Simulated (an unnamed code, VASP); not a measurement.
# What r²SCAN cost for RbPb2P3

The system is a crystal of composition RbPb2P3. A relaxation of cell and atoms at the r²SCAN+rVV10 level (6 atoms, 6×6×6 k mesh) finished in 3.0 min in the unnamed code, on 2 threads of an AMD EPYC 7R13 (Zen 3).

Starting cell: 6 atoms, space group Imm2, edges of 5.977 Å, angles of 107.3°, 107.9° and 113.3°, 27.30 Å³ per atom. Relaxation of cell and atoms, computed with the unnamed code. Settings: plane waves to 500 eV with PAW; a 6×6×6 k mesh; no spin polarisation. r²SCAN+rVV10 took 3.0 min on 2 threads of an AMD EPYC 7R13 (Zen 3). Result: relaxed volume 27.79 Å³/atom, no gap.

Another cell: 12 atoms, space group P1, edges of 6.856, 5.317 and 10.604 Å, angles of 96°, 107.4° and 104.5°, 29.20 Å³ per atom. Single point with forces, stress and fields on a grid, computed with VASP 6.6.1. Settings: plane waves to 500 eV with PAW (P, Pb_d, Rb_sv); a 4×4×4 k mesh; no spin polarisation; PBEsol. Result: gap 0.53 eV, pressure 0.0 GPa, largest force 0.022 eV/Å.

The r²SCAN+rVV10 run was launched with `dft run input.yaml --threads 2 --pin off --max-ram 29491MiB --backend cpu --events-out ev --progress --plain --runs-dir out`.

Times are wall-clock times, each measured once on a host shared with other jobs, which makes it rough. The unnamed code was a development build of December 2026, and later builds may differ in speed. Gaps are read on the k mesh, which can miss the band edges. The results hold for the settings shown, and need not be converged.
